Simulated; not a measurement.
VOF4: results and run times by method

VOF4 has 6 atoms, and is taken here with a charge of −1 and with spin multiplicity 1. A run at the CCSD(T)/def2-SVPD level (149 basis functions) finished in 13 s, on 4 threads of an Arm Neoverse V1, building on an earlier run.

Neighbour distances: V–F 1.81 Å, V–O 1.57 Å. Single points, computed with an electronic-structure code. Settings: no search from other starts. Each one ran with 4 threads of an Arm Neoverse V1.

Method     Basis                       Energy (hartree)  Correlation energy (hartree)  HOMO–LUMO gap (eV)  Wall time  Notes
PBE-D4     def2-SVPD (149 functions)   −1417.86986       –                             3.50                1.8 s      started from an earlier run
r²SCAN-D4  def2-TZVPD (248 functions)  −1418.96814       –                             4.00                7.0 s      started from an earlier run; also forces
HF         6-31G (72 functions)        −1415.46345       –                             15.12               0.45 s
B3LYP-D4   6-31G (72 functions)        −1418.78980       –                             5.54                1.4 s
HSE06-D4   def2-TZVPD (248 functions)  −1418.44799       –                             5.69                4.8 s      started from an earlier run
PBE0-D4    def2-SVPD (149 functions)   −1417.80524       –                             6.32                2.4 s      started from an earlier run
RPA@PBE    def2-SVPD (149 functions)   −1417.15821       −2.12804                      –                   3.9 s      10 frozen orbitals; started from an earlier run
CCSD(T)    def2-SVPD (149 functions)   −1416.69055       −1.52015                      –                   13 s       10 frozen orbitals; started from an earlier run

No ratio to PBE-D4/def2-SVPD is drawn for the higher levels, because of different settings or a start from an earlier run.

The CCSD(T)/def2-SVPD run was launched with:
    dft run in.yaml --threads 4 --pin off --events-out ev --progress --plain --max-ram 3916MiB

Each time is the wall time of a single run on a shared host, where other jobs can slow it. The times of the program are those of a development build of December 2026. Results belong to these settings; their convergence is not shown here.
